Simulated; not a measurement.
# The cost of calculations on NbH4O4Cl

NbH4O4Cl has 10 atoms, and is taken here with a charge of −1 and with spin multiplicity 2. A run at the PBE0/def2-SVPD level (185 basis functions) took 14 s, on 2 threads of an Arm Neoverse V1. Every run below took under five minutes.

Neighbour distances: Nb–Cl 2.46 Å, Nb–O 1.84 to 1.88 Å, O–H 0.96 to 0.97 Å. Single point, run with an electronic-structure code. Settings: def2-SVPD (185 functions); unrestricted; no search from other starts; core potential. PBE0 took 14 s on 2 threads of an Arm Neoverse V1. Result: energy −819.93414 hartree.

Another geometry was used too. Neighbour distances: Nb–Cl 2.51 Å, Nb–O 1.79 to 1.94 Å, O–H 0.89 to 0.99 Å. The geometry need not be a minimum. Single point, run with an electronic-structure code. Settings: cc-pVTZ-DK (287 functions); unrestricted. r²SCAN50 took 2.7 min on 4 threads of an Arm Neoverse V2. Result: energy −4584.63645 hartree.

The PBE0/def2-SVPD run was launched with `dft run input.yaml --threads 2 --pin off --max-ram 5220MiB --events-out events.jsonl --progress --plain --runs-dir runs`.

Times are wall-clock times, each measured once on a shared host, where other jobs can slow it. The program was a development build of December 2026, and later builds may differ in speed. Unless noted, its times include a search for a lower state from other starts. The results hold for the settings shown, and need not be converged.
